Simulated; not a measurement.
# C2H9AlOSi: results and run times by method

C2H9AlOSi has 14 atoms, and is taken here as neutral and with spin multiplicity 3, which need not be its ground state. A run at the PBE0/def2-SVPD level (183 basis functions) finished in 11 s, on 2 threads of an Intel Xeon Platinum 8488C (Sapphire Rapids). Every run below took under a minute.

Neighbour distances include: Si–O 1.66 Å, Al–O 1.70 Å, Si–C 1.88 Å, C–C 1.53 Å. Single point, run with an electronic-structure code. Settings: def2-SVPD (183 functions); unrestricted. PBE0 took 11 s on 2 threads of an Intel Xeon Platinum 8488C (Sapphire Rapids). Result: energy −687.97729 hartree.

Another geometry was used too. Neighbour distances include: Si–O 1.65 Å, Al–O 1.66 Å, Si–C 1.90 Å, C–C 1.53 Å. Single point, computed with an electronic-structure code. Settings: def2-SVP (123 functions); unrestricted; no search from other starts. r²SCAN-D4 took 3.6 s on 2 threads of an Intel Xeon Platinum 8488C (Sapphire Rapids). Result: energy −688.24415 hartree.

The PBE0/def2-SVPD run was launched with `dft run input.yaml --threads 2 --pin off --max-ram 4350MiB --events-out events.jsonl --progress --plain --runs-dir runs`.

Each time is the wall time of a single run on a host shared with other jobs, which makes it rough. The program was a development build of December 2026, and later builds may differ in speed. Unless noted, its times include a search for a lower state from other starts. Results belong to these settings; their convergence is not shown here.
